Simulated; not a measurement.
# What PBE and PBE0 cost for C2H6Cl3GaSe

C2H6Cl3GaSe has 13 atoms, and is taken here with a charge of −1 and with spin multiplicity 2. A run at the PBE0-D4/def2-SVP level (176 basis functions) took 15 s, on 4 threads of an Arm Neoverse V1. Every run below took under a minute.

Neighbour distances: Ga–Se 2.53 Å, Ga–Cl 2.16 to 2.18 Å, C–Se 1.95 Å, C–H 1.10 Å. Single points, computed with an electronic-structure code. Settings: def2-SVP (176 functions); unrestricted; no search from other starts. Hardware for each run: 4 threads of an Arm Neoverse V1.
- PBE-D4 (started from an earlier run): 7.0 s; energy −5784.65093 hartree
- LC-ωPBE (started from an earlier run): 21 s; energy −5784.95396 hartree
- PBE0-D4: 15 s; energy −5784.89756 hartree

No ratio to PBE-D4 is drawn for LC-ωPBE or PBE0-D4, because of different settings or a start from an earlier run. The highest filled level lies above zero in at least one run, where the extra charge is then held only by the finite basis.

The PBE0-D4 run was launched with `dft run in.yaml --threads 4 --pin off --events-out ev --progress --plain --max-ram 4787MiB`.

Each time is the wall time of a single run on a shared host, where other jobs can slow it. The times of the program are those of a development build of December 2026. The results hold for the settings shown, and need not be converged.
